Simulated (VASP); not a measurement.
# How long does r²SCAN take for NdTe?

The system is a crystal of composition NdTe. A run at the r²SCAN+U level (2 atoms, 7×7×7 k mesh) finished in 87 min in VASP, with 1 MPI rank on an Intel Xeon Platinum 8375C (Ice Lake).

Cell: 2 atoms, space group R-3m, edges of 5.469 Å, angles of 34.3°, 23.13 Å³ per atom. Single points with forces, stress and populations, run with VASP 6.6.1. Settings: spin-polarised.
- PBE (plane waves to 600 eV with PAW (Nd, Te); 10×10×10 mesh): 23 min with 1 MPI rank on an AMD EPYC (Zen 5); no gap, pressure 16.9 GPa, net moment 3.88 μB
- r²SCAN+U (plane waves to 800 eV with PAW (Nd, Te); 7×7×7 mesh; U = 3 eV on Nd): 87 min with 1 MPI rank on an Intel Xeon Platinum 8375C (Ice Lake); no gap, pressure 23.4 GPa, net moment 4.48 μB

No cost ratio is given, since the runs differ in hardware and settings. The time of r²SCAN+U includes a first step with PBE, which took 14 min.

Each step of the r²SCAN+U run was launched with `mpirun -np 1 vasp_std > vasp.out`.

Each time is the wall time of a single run on a host shared with other jobs, which makes it rough. Some runs may not have reached the lowest state. The results hold for the settings shown, and need not be converged.
